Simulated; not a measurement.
# Timings for YGa: PBE and r²SCAN

The system is a crystal of composition YGa. A relaxation of cell and atoms at the r²SCAN level (2 atoms, 6×6×6 k mesh) needed 19 s, on 1 thread of a virtual AMD Turin (Zen 5). Every run below took under a minute.

Starting cell: 2 atoms, space group F-43m, edges of 4.144 Å, angles of 60°, 25.16 Å³ per atom. Relaxations of cell and atoms, computed with an electronic-structure code. Settings: a 6×6×6 k mesh; no spin polarisation.
- PBE (plane waves to 420 eV with PAW): 15 s on 1 thread of an Arm Neoverse V1; relaxed volume 35.42 Å³/atom, no gap
- r²SCAN (plane waves to 500 eV with PAW): 19 s on 1 thread of a virtual AMD Turin (Zen 5); relaxed volume 35.10 Å³/atom, no gap

No ratio is drawn from the two times, since the runs differ in hardware and settings.

The r²SCAN run was launched with `dft run input.yaml --threads 1 --pin off --max-ram 3072MiB --backend cpu --events-out ev --progress --plain --runs-dir out`.

Each time is the wall time of a single run on a host shared with other jobs, which makes it rough. The times of the program are those of a development build of December 2026. Results belong to these settings; their convergence is not shown here.
